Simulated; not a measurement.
# How long does RPA@PBE take for C14H18Ni?

C14H18Ni has 33 atoms, and is taken here as neutral and with spin multiplicity 3, which need not be its ground state. A run at the RPA@PBE/def2-TZVP level (587 basis functions) finished in 14 s, on one NVIDIA H100 GPU and 2 threads of an AMD EPYC 7R13 (Zen 3), building on an earlier run.

Neighbour distances: Ni–C 2.18 to 2.19 Å, C–C 1.43 to 1.54 Å, C–H 1.10 to 1.11 Å. Single points, computed with an electronic-structure code. Settings: def2-TZVP (587 functions); unrestricted; no search from other starts; started from an earlier run. Each run used one NVIDIA H100 GPU and 2 threads of an AMD EPYC 7R13 (Zen 3).

| Method | Energy (hartree) | Correlation energy (hartree) | Dipole (D) | Wall time | Notes |
| --- | --- | --- | --- | --- | --- |
| PBE-D4 | −2051.95440 | – | 0.01 | 7.5 s | density fitting; also forces |
| r²SCAN-D4 | −2052.56059 | – | – | 7.0 s | density fitting |
| PBE0-D4 | −2052.00370 | – | – | 9.0 s | density fitting |
| MP2 | −2050.52364 | −2.89333 | – | 14 s | 19 frozen orbitals |
| RPA@PBE | −2051.92146 | −4.55772 | – | 14 s | 19 frozen orbitals |

No ratio to PBE-D4 is drawn for the higher levels, since the runs differ in settings.

The RPA@PBE run was launched with `dft run in.yaml --threads 2 --pin off --events-out ev --progress --plain --max-ram 22528MiB --backend cuda --devices 0, --max-vram 18GiB`.

Each time is the wall time of a single run on a host shared with other jobs, which makes it rough. Other jobs may have used the GPU too. The times of the program are those of a development build of December 2026. Results belong to these settings; their convergence is not shown here.
